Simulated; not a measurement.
The cost of calculations on Tl3H4

Tl3H4 has 7 atoms, and is taken here with a charge of −1 and with spin multiplicity 1. A run at the CCSD(T)/def2-SVPD level (128 basis functions) needed 27 s, on 4 threads of an Arm Neoverse V1, building on an earlier run.

Neighbour distances: Tl–Tl 3.08 to 3.62 Å, Tl–H 1.89 to 2.16 Å. No bond of normal length joins Tl3H3 and H, which come within 2.33 Å. Single points, computed with an electronic-structure code. Settings: no search from other starts; core potential; started from an earlier run. Each run used 4 threads of an Arm Neoverse V1.

Method     Basis                       Energy (hartree)  Correlation energy (hartree)  HOMO–LUMO gap (eV)  Wall time  Notes
LDA        def2-TZVPD (204 functions)  −519.24915        –                             2.26                1.7 s
revPBE-D4  def2-TZVPD (204 functions)  −520.25725        –                             2.29                3.1 s
r²SCAN-D4  def2-TZVPD (204 functions)  −520.22786        –                             2.67                7.0 s
HSE06-D4   def2-TZVPD (204 functions)  −519.97816        –                             2.85                4.5 s
LC-ωPBE    def2-TZVPD (204 functions)  −520.04146        –                             6.52                3.8 s
PBE0-D4    def2-TZVPD (204 functions)  −519.98095        –                             3.53                4.2 s
B2PLYP     def2-TZVPD (204 functions)  −519.29009        –                             –                   7.0 s      12 frozen orbitals
MP2        def2-TZVPD (204 functions)  −518.02596        −1.19323                      –                   4.5 s      12 frozen orbitals
RPA@PBE    def2-TZVPD (204 functions)  −518.33352        −1.57050                      –                   9.0 s      12 frozen orbitals
CCSD(T)    def2-SVPD (128 functions)   −517.20830        −0.39001                      –                   27 s       12 frozen orbitals

No ratio to LDA/def2-TZVPD is drawn for the higher levels, because of different settings or a start from an earlier run.

The CCSD(T)/def2-SVPD run was launched with:
    dft run in.yaml --threads 4 --pin off --events-out ev --progress --plain --max-ram 3916MiB

Times are wall-clock times, each measured once on a host shared with other jobs, which makes it rough. The times of the program are those of a development build of December 2026. Results belong to these settings; their convergence is not shown here.
